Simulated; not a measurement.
The cost of calculations on InBGeNH2

InBGeNH2 has 6 atoms, and is taken here with a charge of +1 and with spin multiplicity 1. A run at the CCSD(T)/def2-SVP level (96 basis functions) took 14 s, on 1 thread of an Intel Xeon 6975P-C (Granite Rapids). Every run below took under a minute.

Neighbour distances include: In–Ge 3.22 Å, Ge–N 1.90 Å, B–Ge 2.07 Å, B–N 1.37 Å. Single points, run with an electronic-structure code. Settings: core potential. Each one ran with 1 thread of an Intel Xeon 6975P-C (Granite Rapids).

Method   Basis                       Energy (hartree)  Correlation energy (hartree)  Wall time  Notes
MP2      def2-TZVPP (188 functions)  −2345.50107       −0.78144                      9.3 s      15 frozen orbitals
CCSD(T)  def2-SVP (96 functions)     −2344.91432       −0.55490                      14 s       15 frozen orbitals

No cost ratio is given, since the runs differ in settings.

Another geometry was used too. Neighbour distances include: In–Ge 3.07 Å, Ge–N 1.89 Å, B–Ge 2.00 Å, B–N 1.38 Å. Single point, computed with an electronic-structure code. Settings: def2-SVP (96 functions); no search from other starts; core potential. r²SCAN-D4 took 2.1 s on 1 thread of an Intel Xeon 6975P-C (Granite Rapids). Result: energy −2347.41586 hartree, HOMO–LUMO gap 2.58 eV.

The CCSD(T)/def2-SVP run was launched with:
    dft run input.yaml --threads 1 --pin off --max-ram 2610MiB --events-out events.jsonl --progress --plain --runs-dir runs

Each time is the wall time of a single run on a shared host, where other jobs can slow it. The program was a development build of December 2026, and later builds may differ in speed. Unless noted, its times include a search for a lower state from other starts. Results belong to these settings; their convergence is not shown here.
